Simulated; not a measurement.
# Cd9Te8 at 4 levels of theory: results, times and hardware

Cd9Te8 has 17 atoms, and is taken here with a charge of +1 and with spin multiplicity 2. A run at the PBE-QIDH/def2-SVP level (487 basis functions) finished in 47 s, on one NVIDIA H100 GPU and 2 threads of an AMD EPYC 7R13 (Zen 3), building on an earlier run. Every run below took under five minutes.

Neighbour distances: Te–Te 2.75 to 2.97 Å, Cd–Te 2.79 to 3.40 Å, Cd–Cd 2.81 to 3.37 Å. Single points, computed with an electronic-structure code. Settings: def2-SVP (487 functions); unrestricted; density fitting; core potential; started from an earlier run. Hardware for each run: one NVIDIA H100 GPU and 2 threads of an AMD EPYC 7R13 (Zen 3).
- PBE-D4: 66 s; energy −3654.15293 hartree
- r²SCAN-D4 (no search from other starts): 15 s; energy −3655.46407 hartree
- PBE0-D4 (no search from other starts): 21 s; energy −3654.17895 hartree
- PBE-QIDH (32 frozen orbitals; no search from other starts): 47 s; energy −3650.31893 hartree

No ratio to PBE-D4 is drawn for r²SCAN-D4, PBE0-D4 or PBE-QIDH, since the runs differ in settings.

The PBE-QIDH run was launched with `dft run in.yaml --threads 2 --pin off --events-out ev --progress --plain --max-ram 32768MiB --backend cuda --devices 0, --max-vram 18GiB`.

Each time is the wall time of a single run on a shared host, where other jobs can slow it. Other jobs may have used the GPU too. The program was a development build of December 2026, and later builds may differ in speed. Unless noted, its times include a search for a lower state from other starts. Results belong to these settings; their convergence is not shown here.
